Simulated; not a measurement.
# How long does PBE0 take for C2H2SSi?

C2H2SSi has 6 atoms, and is taken here as neutral and with spin multiplicity 1. A geometry optimisation at the PBE0-D4/def2-TZVP level (148 basis functions) finished in 31 s, on 2 threads of an Arm Neoverse V2. Every run below took under a minute.

Neighbour distances at the start include: C–S 1.69 Å, Si–C 1.76 Å, C–C 1.35 Å, Si–H 1.53 Å. Geometry optimisation, computed with an electronic-structure code. Settings: def2-TZVP (148 functions). PBE0-D4 took 31 s on 2 threads of an Arm Neoverse V2. Result: energy −764.65411 hartree, dipole 1.51 D.

Neighbour distances at the start include: C–S 1.61 Å, Si–C 1.64 Å, C–C 1.86 Å, Si–H 1.42 Å. Geometry optimisation, run with an electronic-structure code. Settings: def2-SVP (74 functions). PBE-D4 took 15 s on 2 threads of an Arm Neoverse V2. Result: energy −764.28335 hartree, dipole 1.06 D.

The PBE0-D4/def2-TZVP run was launched with `dft run in.yaml --threads 2 --pin off --events-out ev --progress --plain --max-ram 4352MiB`.

Times are wall-clock times, each measured once on a host shared with other jobs, which makes it rough. The times of the program are those of a development build of December 2026. Unless noted, its times include a search for a lower state from other starts. The results hold for the settings shown, and need not be converged.
